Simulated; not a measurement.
What r²SCAN and CCSD(T) cost for C4H8GaN

C4H8GaN (SMILES [CH3][GaH][CH](C)C#N) has 14 atoms, and is taken here as neutral and with spin multiplicity 1. A run at the CCSD(T)/def2-SVP level (142 basis functions) finished in 16 s, on 2 threads of an Intel Xeon 6975P-C (Granite Rapids). Every run below took under a minute.

Neighbour distances include: Ga–C 1.97 to 2.03 Å, C–N 1.16 Å, C–C 1.45 to 1.54 Å, Ga–H 1.58 Å. Single points, run with an electronic-structure code. Hardware for each run: 2 threads of an Intel Xeon 6975P-C (Granite Rapids).

Method   Basis                       Energy (hartree)  Correlation energy (hartree)  Wall time  Notes
MP2      def2-TZVPP (315 functions)  −2134.98740       −1.09474                      8.4 s      14 frozen orbitals
CCSD(T)  def2-SVP (142 functions)    −2134.40702       −0.99945                      16 s       14 frozen orbitals

No cost ratio is given, since the runs differ in settings.

Another geometry was used too. Neighbour distances include: Ga–C 2.03 to 2.10 Å, C–N 1.15 Å, C–C 1.42 to 1.53 Å, Ga–H 1.61 Å. Single point, run with an electronic-structure code. Settings: def2-SVP (142 functions); no search from other starts. r²SCAN-D4 took 1.6 s on 2 threads of an Intel Xeon 6975P-C (Granite Rapids). Result: energy −2136.27552 hartree, HOMO–LUMO gap 4.32 eV.

The CCSD(T)/def2-SVP run was launched with:
    dft run input.yaml --threads 2 --pin off --max-ram 5220MiB --events-out events.jsonl --progress --plain --runs-dir runs

Each time is the wall time of a single run on a host shared with other jobs, which makes it rough. The times of the program are those of a development build of December 2026. Unless noted, its times include a search for a lower state from other starts. The results hold for the settings shown, and need not be converged.
